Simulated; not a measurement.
# The cost of calculations on C3H7O2

C3H7O2 (SMILES CO[C](C)O) has 12 atoms, and is taken here as neutral and with spin multiplicity 2. A run at the r²SCAN-D4/def2-SVP level (105 basis functions) finished in 2.8 s, on 2 threads of an Arm Neoverse V1. Every run below took under ten seconds.

Neighbour distances: C–O 1.38 to 1.42 Å, C–C 1.49 Å, O–H 0.96 Å, C–H 1.09 to 1.10 Å. Single points, run with an electronic-structure code. Settings: unrestricted. Each run used 2 threads of an Arm Neoverse V1.

| Method | Basis | Energy (hartree) | Wall time | Notes |
| --- | --- | --- | --- | --- |
| r²SCAN-D4 | def2-SVP (105 functions) | −268.55878 | 2.8 s | no search from other starts |
| HF | STO-3G (32 functions) | −263.92618 | 0.18 s |  |

No ratio is drawn from the two times, since the runs differ in settings.

The r²SCAN-D4/def2-SVP run was launched with `dft run input.yaml --threads 2 --pin off --max-ram 4350MiB --events-out events.jsonl --progress --plain --runs-dir runs`.

Each time is the wall time of a single run on a host shared with other jobs, which makes it rough. The program was a development build of December 2026, and later builds may differ in speed. Unless noted, its times include a search for a lower state from other starts. Results belong to these settings; their convergence is not shown here.
